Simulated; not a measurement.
How long does r²SCAN take for GeH2O?

GeH2O has 4 atoms, and is taken here as neutral and with spin multiplicity 1. A run at the r²SCAN-D4/def2-SVP level (56 basis functions) finished in 3.9 s, on 1 thread of an AMD EPYC (Zen 3). Every run below took under ten seconds.

Neighbour distances: Ge–O 1.58 Å. No bond of normal length joins GeO, H and H, which come within 0.80 Å. Single points, run with an electronic-structure code. Each one ran with 1 thread of an AMD EPYC (Zen 3).

Method     Basis                    Energy (hartree)  Wall time  Notes
r²SCAN-D4  def2-SVP (56 functions)  −2153.02316       3.9 s      no search from other starts
HF         STO-3G (25 functions)    −2126.66712       0.66 s

No cost ratio is given, since the runs differ in settings. A busy host probably lengthened the run of r²SCAN-D4/def2-SVP.

The r²SCAN-D4/def2-SVP run was launched with:
    dft run input.yaml --threads 1 --pin off --max-ram 2610MiB --events-out events.jsonl --progress --plain --runs-dir runs

Each time is the wall time of a single run on a host shared with other jobs, which makes it rough. The program was a development build of December 2026, and later builds may differ in speed. Unless noted, its times include a search for a lower state from other starts. Results belong to these settings; their convergence is not shown here.
